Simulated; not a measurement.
# Ga2GeH6: results and run times by method

Ga2GeH6 (SMILES [GaH2][GaH][GeH3]) has 9 atoms, and is taken here as neutral and with spin multiplicity 1. A run at the CCSD(T)/def2-TZVPP level (228 basis functions) finished in 51 s, on 4 threads of an AMD EPYC 9R45 (Zen 5). Every run below took under a minute.

Neighbour distances: Ga–Ge 2.46 Å, Ga–Ga 2.46 Å, Ge–H 1.54 Å, Ga–H 1.58 Å. Single points, run with an electronic-structure code. Each run used 4 threads of an AMD EPYC 9R45 (Zen 5).

| Method | Basis | Energy (hartree) | Correlation energy (hartree) | HOMO–LUMO gap (eV) | Dipole (D) | Wall time | Notes |
| --- | --- | --- | --- | --- | --- | --- | --- |
| BLYP-D4 | def2-TZVPP (228 functions) | −5930.49158 | – | 2.83 | – | 0.80 s |  |
| revPBE-D4 | def2-TZVPP (228 functions) | −5929.87208 | – | 2.96 | – | 0.80 s |  |
| B97M-V | def2-TZVPP (228 functions) | −5929.17641 | – | 3.17 | – | 2.9 s |  |
| r²SCAN-D4 | def2-TZVPP (228 functions) | −5930.26429 | – | 3.30 | 0.42 | 1.6 s | also forces |
| HSE06-D4 | def2-TZVPP (228 functions) | −5929.52644 | – | 3.84 | – | 1.5 s |  |
| PBE0-D4 | def2-TZVPP (228 functions) | −5929.52830 | – | 4.59 | – | 1.4 s |  |
| r²SCANh-D4 | def2-TZVPP (228 functions) | −5930.23516 | – | 3.91 | – | 1.9 s |  |
| B2PLYP | def2-TZVPP (228 functions) | −5929.18667 | – | – | – | 2.0 s | 27 frozen orbitals |
| MP2 | def2-QZVPP (447 functions) | −5926.94462 | −1.48421 | – | – | 9.0 s | 27 frozen orbitals |
| RPA@PBE | def2-TZVPP (228 functions) | −5926.43497 | −1.18640 | – | – | 1.8 s | 27 frozen orbitals |
| CCSD(T) | def2-TZVPP (228 functions) | −5926.11499 | −0.77769 | – | – | 51 s | 27 frozen orbitals |

At the same numerical settings on the same kind of machine, B2PLYP/def2-TZVPP took about 0.69 times as long as B97M-V/def2-TZVPP, RPA@PBE/def2-TZVPP about 0.60 times and CCSD(T)/def2-TZVPP about 17 times. A ratio under one can come from fewer iterations or a quieter host. No ratio to B97M-V/def2-TZVPP is drawn for MP2/def2-QZVPP, since the runs differ in settings.

The CCSD(T)/def2-TZVPP run was launched with `dft run in.yaml --threads 4 --pin off --events-out ev --progress --plain --max-ram 10444MiB`.

Times are wall-clock times, each measured once on a shared host, where other jobs can slow it. The program was a development build of December 2026, and later builds may differ in speed. Unless noted, its times include a search for a lower state from other starts. The results hold for the settings shown, and need not be converged.
